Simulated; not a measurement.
How long does CCSD(T) take for C3H8B2?

C3H8B2 (SMILES BC1(B)CC1) has 13 atoms, and is taken here as neutral and with spin multiplicity 1. A run at the CCSD(T)/def2-SVP level (110 basis functions) needed 17 s, on 2 threads of an Arm Neoverse N1. Every run below took under a minute.

Neighbour distances: C–C 1.45 to 1.58 Å, B–C 1.54 Å, C–H 1.09 Å, B–H 1.21 Å. Single points, run with an electronic-structure code. Each one ran with 2 threads of an Arm Neoverse N1.

Method   Basis                       Energy (hartree)  Correlation energy (hartree)  Wall time  Notes
MP2      def2-TZVPP (267 functions)  −168.33155        −0.70686                      11 s       5 frozen orbitals
CCSD(T)  def2-SVP (110 functions)    −168.10681        −0.66238                      17 s       5 frozen orbitals

No ratio is drawn from the two times, since the runs differ in settings.

Another geometry was used too. Neighbour distances: C–C 1.46 to 1.55 Å, B–C 1.55 Å, C–H 1.08 Å, B–H 1.17 Å. Single point, run with an electronic-structure code. Settings: def2-SVP (110 functions); no search from other starts. r²SCAN-D4 took 3.6 s on 2 threads of an Arm Neoverse N1. Result: energy −168.51583 hartree, HOMO–LUMO gap 5.43 eV.

The CCSD(T)/def2-SVP run was launched with:
    dft run input.yaml --threads 2 --pin off --max-ram 5220MiB --events-out events.jsonl --progress --plain --runs-dir runs

Times are wall-clock times, each measured once on a shared host, where other jobs can slow it. The program was a development build of December 2026, and later builds may differ in speed. Unless noted, its times include a search for a lower state from other starts. The results hold for the settings shown, and need not be converged.
